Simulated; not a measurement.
# How long does r²SCAN take for Ti2MoGe6?

The system is a crystal of composition Ti2MoGe6. A run at the r²SCAN level (9 atoms, 10×10×10 k mesh) finished in 13 min, on 1 thread of an Intel Xeon at 2.7 GHz.

Cell: 9 atoms, space group Fmmm, edges of 8.307, 7.526 and 4.860 Å, angles of 81.2°, 63.5° and 35.3°, 15.97 Å³ per atom. Single points with forces, stress, bands on a path, DOS, Bader charges, populations and fields on a grid, run with an electronic-structure code. Settings: a 10×10×10 k mesh; no spin polarisation. Each run used 1 thread of an Intel Xeon at 2.7 GHz.

| Method | Basis | Gap (eV) | Pressure (GPa) | Largest force (eV/Å) | Wall time |
| --- | --- | --- | --- | --- | --- |
| PBE | PAW, 420 eV | none | 0.0 | 0.001 | 7.5 min |
| r²SCAN | PAW, 500 eV | none | −2.9 | 0.059 | 13 min |

No cost ratio is given, since the runs differ in settings.

The r²SCAN run was launched with `dft run input.yaml --threads 1 --pin off --max-ram 2560MiB --backend cpu --events-out ev --progress --plain --runs-dir out`.

Each time is the wall time of a single run on a shared host, where other jobs can slow it. The times of the program are those of a development build of December 2026. Results belong to these settings; their convergence is not shown here.
